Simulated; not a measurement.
# How long does PBE0 take for ZrH4Se2O2?

ZrH4Se2O2 (SMILES [OH][Zr]([OH])([SeH])[SeH]) has 9 atoms, and is taken here as neutral and with spin multiplicity 3, which need not be its ground state. A run at the PBE0/def2-SVPD level (194 basis functions) needed 84 s, on 2 threads of an Arm Neoverse N1. Every run below took under five minutes.

Neighbour distances: Zr–Se 2.62 Å, Zr–O 1.87 Å, Se–H 1.45 Å, O–H 0.96 Å. Single points, computed with an electronic-structure code. Settings: unrestricted. Hardware for each run: 2 threads of an Arm Neoverse N1.

| Method | Basis | Energy (hartree) | Wall time | Notes |
| --- | --- | --- | --- | --- |
| r²SCAN-D4 | def2-SVP (143 functions) | −5002.36513 | 21 s | no search from other starts; core potential |
| HF | STO-3G (77 functions) | −8400.51609 | 12 s |  |

No ratio is drawn from the two times, since the runs differ in settings.

Another geometry was used too. Neighbour distances: Zr–Se 2.60 Å, Zr–O 1.90 Å, Se–H 1.47 Å, O–H 0.96 Å. Single point, computed with an electronic-structure code. Settings: def2-SVPD (194 functions); unrestricted; core potential. PBE0 took 84 s on 2 threads of an Arm Neoverse N1. Result: energy −5001.67882 hartree.

The PBE0/def2-SVPD run was launched with `dft run input.yaml --threads 2 --pin off --max-ram 6090MiB --events-out events.jsonl --progress --plain --runs-dir runs`.

Each time is the wall time of a single run on a host shared with other jobs, which makes it rough. The times of the program are those of a development build of December 2026. Unless noted, its times include a search for a lower state from other starts. Results belong to these settings; their convergence is not shown here.
